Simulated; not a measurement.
# Timings for BeHgO2: PBE, HSE06 and more

The system is a crystal of composition BeHgO2. A run at the HSE06 level (4 atoms, 6×6×4 k mesh) finished in 57 s, on 2 threads of an Arm Neoverse V1. Every run below took under a minute.

Cell: 4 atoms, space group P-4m2, edges of 2.954, 2.954 and 5.061 Å, angles of 90°, 11.04 Å³ per atom. Single points with forces and stress, run with an electronic-structure code. Settings: no spin polarisation.

| Method | Basis | k mesh | Gap (eV) | Pressure (GPa) | Largest force (eV/Å) | Wall time | Hardware | Notes |
| --- | --- | --- | --- | --- | --- | --- | --- | --- |
| PBE | PAW, 420 eV | 6×6×4 | none | 4.8 | 0.186 | 0.79 s | 4 threads, Arm Neoverse V2 |  |
| r²SCAN | PAW, 500 eV | 8×8×6 | 0.24 | 0.0 | 0.001 | 9.0 s | 2 threads, Arm Neoverse V1 | also bands on a path and fields on a grid |
| HSE06 | PAW, 420 eV | 6×6×4 | 1.18 | −1.3 | 0.323 | 57 s | 2 threads, Arm Neoverse V1 | also bands on a path |

No ratio to PBE is drawn for r²SCAN or HSE06, since the runs differ in hardware and settings. HSE06 gives a gap of 1.18 eV where PBE gives none.

Starting cell: 4 atoms, space group P-4m2, edges of 2.991, 2.991 and 5.100 Å, angles of 90°, 11.41 Å³ per atom. Relaxation of cell and atoms, computed with an electronic-structure code. Settings: plane waves to 500 eV with PAW; an 8×8×4 k mesh; no spin polarisation. r²SCAN took 22 s on 2 threads of an Arm Neoverse V1. Result: relaxed volume 11.04 Å³/atom, gap 0.24 eV.

The HSE06 run was launched with `dft run input.yaml --threads 2 --pin off --max-ram 2211MiB --backend cpu --events-out ev --progress --plain --runs-dir out`.

Each time is the wall time of a single run on a shared host, where other jobs can slow it. The program was a development build of December 2026, and later builds may differ in speed. Gaps are read on the k mesh, which can miss the band edges. The results hold for the settings shown, and need not be converged.
